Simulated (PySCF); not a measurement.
# The cost of calculations on C4H7BCl2Ge

C4H7BCl2Ge (SMILES ClB(Cl)C1=C[CH2][GeH2][CH2]1) has 15 atoms, and is taken here as neutral and with spin multiplicity 1. An NMR calculation at the PBE0/pcSseg-1 level (209 basis functions) needed 36 s in PySCF, on 1 thread of an Arm Neoverse V1. Every run below took under a minute.

Neighbour distances include: Ge–C 1.97 Å, B–Cl 1.76 Å, C–C 1.36 to 1.52 Å, B–C 1.54 Å. NMR calculations, computed with PySCF 2.14.0 (with in-house routines). Settings: pcSseg-1 (209 functions); density fitting. Hardware for each run: 1 thread of an Arm Neoverse V1.

| Method | Mean C shielding (ppm) | Mean H shielding (ppm) | HOMO–LUMO gap (eV) | Wall time | Notes |
| --- | --- | --- | --- | --- | --- |
| CAM-B3LYP | 90.7 | 27.87 | 8.13 | 50 s |  |
| PBE0 | 92.4 | 27.60 | 5.65 | 36 s | continuum solvent, methanol |

No ratio is drawn from the two times, since the runs differ in settings.

Times are wall-clock times, each measured once on a host shared with other jobs, which makes it rough. Results belong to these settings; their convergence is not shown here.
